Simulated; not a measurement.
What revPBE and PBE0 cost for Si2H6SO2

Si2H6SO2 has 11 atoms, and is taken here with a charge of −1 and with spin multiplicity 2. A run at the PBE0/def2-SVPD level (169 basis functions) needed 8.7 s, on 2 threads of an Intel Xeon Platinum 8375C (Ice Lake).

Neighbour distances include: Si–S 2.14 Å, Si–O 1.64 to 1.66 Å, S–H 1.35 Å, Si–H 1.48 to 1.49 Å. Single point, run with an electronic-structure code. Settings: def2-SVPD (169 functions); unrestricted; no search from other starts. PBE0 took 8.7 s on 2 threads of an Intel Xeon Platinum 8375C (Ice Lake). Result: energy −1130.40194 hartree.

Another geometry was used too. Neighbour distances include: Si–S 2.13 Å, Si–O 1.63 to 1.64 Å, S–H 1.34 Å, Si–H 1.47 to 1.49 Å. Single point, run with an electronic-structure code. Settings: def2-mTZVP (132 functions); unrestricted. revPBE-D3(BJ) took 11 s on 4 threads of an Arm Neoverse V2. Result: energy −1131.17922 hartree.

The PBE0/def2-SVPD run was launched with:
    dft run input.yaml --threads 2 --pin off --max-ram 4350MiB --events-out events.jsonl --progress --plain --runs-dir runs

Times are wall-clock times, each measured once on a host shared with other jobs, which makes it rough. The times of the program are those of a development build of December 2026. Unless noted, its times include a search for a lower state from other starts. The results hold for the settings shown, and need not be converged.
